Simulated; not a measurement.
# C3H2KNa at 4 levels of theory: results, times and hardware

C3H2KNa has 7 atoms, and is taken here as neutral and with spin multiplicity 1. A run at the CCSD(T)/def2-SVP level (91 basis functions) took 8.1 s, on 1 thread of an Intel Xeon 6975P-C (Granite Rapids). Every run below took under ten seconds.

Neighbour distances: K–C 2.65 to 2.90 Å, Na–C 2.25 to 2.65 Å, C–C 1.28 to 1.41 Å, C–H 1.10 Å. Single points, computed with an electronic-structure code. Each run used 1 thread of an Intel Xeon 6975P-C (Granite Rapids).

| Method | Basis | Energy (hartree) | Correlation energy (hartree) | HOMO–LUMO gap (eV) | Dipole (D) | Wall time | Notes |
| --- | --- | --- | --- | --- | --- | --- | --- |
| PBE0 | def2-TZVPD (200 functions) | −877.27720 | – | 1.99 | 2.63 | 8.1 s | also forces |
| MP2 | def2-TZVPP (186 functions) | −876.54556 | −0.82804 | – | – | 6.0 s | 9 frozen orbitals |
| CCSD(T) | def2-SVP (91 functions) | −875.95314 | −0.50158 | – | – | 8.1 s | 9 frozen orbitals |

No ratio to PBE0/def2-TZVPD is drawn for MP2/def2-TZVPP or CCSD(T)/def2-SVP, since the runs differ in settings.

Another geometry was used too. Neighbour distances: K–C 2.72 to 2.96 Å, Na–C 2.17 to 2.59 Å, C–C 1.24 to 1.42 Å, C–H 1.09 Å. Single point, run with an electronic-structure code. Settings: def2-SVP (91 functions); no search from other starts. r²SCAN-D4 took 2.3 s on 1 thread of an Intel Xeon 6975P-C (Granite Rapids). Result: energy −877.28836 hartree.

The CCSD(T)/def2-SVP run was launched with `dft run input.yaml --threads 1 --pin off --max-ram 2610MiB --events-out events.jsonl --progress --plain --runs-dir runs`.

Times are wall-clock times, each measured once on a shared host, where other jobs can slow it. The times of the program are those of a development build of December 2026. Unless noted, its times include a search for a lower state from other starts. Results belong to these settings; their convergence is not shown here.
